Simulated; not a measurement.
# CH7BSi at 2 levels of theory: results, times and hardware

CH7BSi (SMILES B[SiH2]C) has 10 atoms, and is taken here as neutral and with spin multiplicity 3, which need not be its ground state. A run at the r²SCAN-D4/def2-SVP level (81 basis functions) took 9.1 s, on 1 thread of an AMD EPYC (Zen 3). Every run below took under ten seconds.

Neighbour distances include: Si–C 1.88 Å, B–Si 2.01 Å, Si–H 1.50 Å, C–H 1.09 Å. Single point, run with an electronic-structure code. Settings: STO-3G (26 functions); unrestricted; no search from other starts; density fitting. B3LYP5 took 0.45 s on 2 threads of an Arm Neoverse V2. Result: energy −352.21554 hartree.

Another geometry was used too. Neighbour distances include: Si–C 1.91 Å, B–Si 1.96 Å, Si–H 1.48 Å, C–H 1.09 Å. Single point, computed with an electronic-structure code. Settings: def2-SVP (81 functions); unrestricted; no search from other starts. r²SCAN-D4 took 9.1 s on 1 thread of an AMD EPYC (Zen 3). Result: energy −356.27946 hartree.

The r²SCAN-D4/def2-SVP run was launched with `dft run input.yaml --threads 1 --pin off --max-ram 2610MiB --events-out events.jsonl --progress --plain --runs-dir runs`.

Times are wall-clock times, each measured once on a shared host, where other jobs can slow it. The times of the program are those of a development build of December 2026. The results hold for the settings shown, and need not be converged.
